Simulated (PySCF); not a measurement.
# Timings for C5H4BBrO2: LC-ωPBE and PBE0

C5H4BBrO2 (SMILES C#CC1(Br)C=C1B(O)O) has 13 atoms, and is taken here as neutral and with spin multiplicity 1. An NMR calculation at the PBE0/pcSseg-1 level (197 basis functions) needed 23 s in PySCF, on 1 thread of an Arm Neoverse V2. Every run below took under a minute.

Neighbour distances include: C–Br 2.02 Å, B–O 1.34 to 1.35 Å, C–C 1.20 to 1.51 Å, B–C 1.56 Å. NMR calculations, run with PySCF 2.14.0 (with in-house routines). Settings: pcSseg-1 (197 functions); density fitting. Each one ran with 1 thread of an Arm Neoverse V2.

| Method | Mean C shielding (ppm) | Mean H shielding (ppm) | HOMO–LUMO gap (eV) | Wall time |
| --- | --- | --- | --- | --- |
| LC-ωPBE | 90.5 | 26.76 | 11.09 | 43 s |
| PBE0 | 87.3 | 26.69 | 6.08 | 23 s |

Times are wall-clock times, each measured once on a host shared with other jobs, which makes it rough. The results hold for the settings shown, and need not be converged.
